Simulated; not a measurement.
# Timings for MgSiH5Cl: PBE, CCSD(T) and more

MgSiH5Cl has 8 atoms, and is taken here as neutral and with spin multiplicity 1. A run at the CCSD(T)/def2-TZVPP level (186 basis functions) finished in 33 s, on 2 threads of an Intel Xeon Platinum 8559C (Emerald Rapids).

Neighbour distances: Mg–Cl 2.21 Å, Si–H 1.48 to 1.51 Å, Mg–H 1.69 Å. No bond of normal length joins MgHCl and SiH4, which come within 2.18 Å. Single points, run with an electronic-structure code. Each run used 2 threads of an Intel Xeon Platinum 8559C (Emerald Rapids).

| Method | Basis | Energy (hartree) | Correlation energy (hartree) | HOMO–LUMO gap (eV) | Wall time | Notes |
| --- | --- | --- | --- | --- | --- | --- |
| LDA | def2-TZVPP (186 functions) | −949.17725 | – | – | 1.2 s |  |
| PBE-D4 | def2-TZVPP (186 functions) | −952.36395 | – | – | 1.8 s |  |
| B97M-V | def2-TZVPP (186 functions) | −952.61169 | – | – | 6.5 s |  |
| r²SCAN-D4 | def2-TZVPP (186 functions) | −952.75411 | – | – | 3.7 s |  |
| HF | STO-3G (32 functions) | −940.26942 | – | – | 0.10 s |  |
| B3LYP-D4 | def2-TZVPP (186 functions) | −952.91872 | – | – | 2.2 s |  |
| PBE0-D4 | def2-TZVPP (186 functions) | −952.45621 | – | 7.24 | 2.6 s |  |
| ωB97M-V | def2-TZVPP (186 functions) | −952.76563 | – | – | 8.5 s |  |
| PBE-QIDH | def2-TZVPP (186 functions) | −952.25222 | – | – | 4.5 s | 11 frozen orbitals |
| MP2 | def2-QZVPP (353 functions) | −951.67142 | −0.61297 | – | 12 s | 11 frozen orbitals |
| RPA@PBE | def2-TZVPP (186 functions) | −951.94780 | −0.96009 | – | 3.5 s | 11 frozen orbitals |
| CCSD(T) | def2-TZVPP (186 functions) | −951.64191 | −0.61489 | – | 33 s | 11 frozen orbitals |

At the same numerical settings on the same kind of machine, PBE-QIDH/def2-TZVPP took about 2.6 times as long as PBE-D4/def2-TZVPP, RPA@PBE/def2-TZVPP about 2.0 times and CCSD(T)/def2-TZVPP about 19 times. No ratio to PBE-D4/def2-TZVPP is drawn for MP2/def2-QZVPP, since the runs differ in settings.

The CCSD(T)/def2-TZVPP run was launched with `dft run in.yaml --threads 2 --pin off --events-out ev --progress --plain --max-ram 4352MiB`.

Times are wall-clock times, each measured once on a host shared with other jobs, which makes it rough. The program was a development build of December 2026, and later builds may differ in speed. Unless noted, its times include a search for a lower state from other starts. The results hold for the settings shown, and need not be converged.
